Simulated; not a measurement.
# How long does CCSD(T) take for C3H9GaS2?

C3H9GaS2 has 15 atoms, and is taken here with a charge of +1 and with spin multiplicity 2. A run at the CCSD(T)/def2-TZVPP level (351 basis functions) took 98 s, on one NVIDIA H100 GPU and 2 threads of an AMD EPYC 7R13 (Zen 3). Every run below took under five minutes.

Neighbour distances include: Ga–S 2.21 Å, Ga–C 1.98 Å, C–C 1.52 to 1.53 Å, S–H 1.34 Å. Single points, run with an electronic-structure code. Settings: unrestricted. Each one ran with one NVIDIA H100 GPU and 2 threads of an AMD EPYC 7R13 (Zen 3).

| Method | Basis | Energy (hartree) | Correlation energy (hartree) | Wall time | Notes |
| --- | --- | --- | --- | --- | --- |
| PBE-D4 | def2-TZVPP (351 functions) | −2840.01544 | – | 7.5 s |  |
| r²SCAN-D4 | def2-TZVPP (351 functions) | −2840.66835 | – | 11 s |  |
| B3LYP-D4 | def2-TZVPP (351 functions) | −2840.91119 | – | 7.0 s |  |
| PBE0-D4 | def2-TZVPP (351 functions) | −2840.12834 | – | 8.5 s |  |
| ωB97M-V | def2-TZVPP (351 functions) | −2840.55788 | – | 16 s |  |
| B2PLYP | def2-TZVPP (351 functions) | −2840.05430 | – | 11 s | 22 frozen orbitals |
| MP2 | def2-QZVPP (670 functions) | −2838.44318 | −1.38182 | 28 s | 22 frozen orbitals |
| CCSD(T) | def2-TZVPP (351 functions) | −2838.18724 | −1.19396 | 98 s | 22 frozen orbitals |

No ratio to PBE-D4/def2-TZVPP is drawn for the higher levels, because of different settings or searches for a lower state.

The CCSD(T)/def2-TZVPP run was launched with `dft run in.yaml --threads 2 --pin off --events-out ev --progress --plain --max-ram 22528MiB --backend cuda --devices 0, --max-vram 18GiB`.

Each time is the wall time of a single run on a shared host, where other jobs can slow it. Other jobs may have used the GPU too. The times of the program are those of a development build of December 2026. Unless noted, its times include a search for a lower state from other starts. Results belong to these settings; their convergence is not shown here.
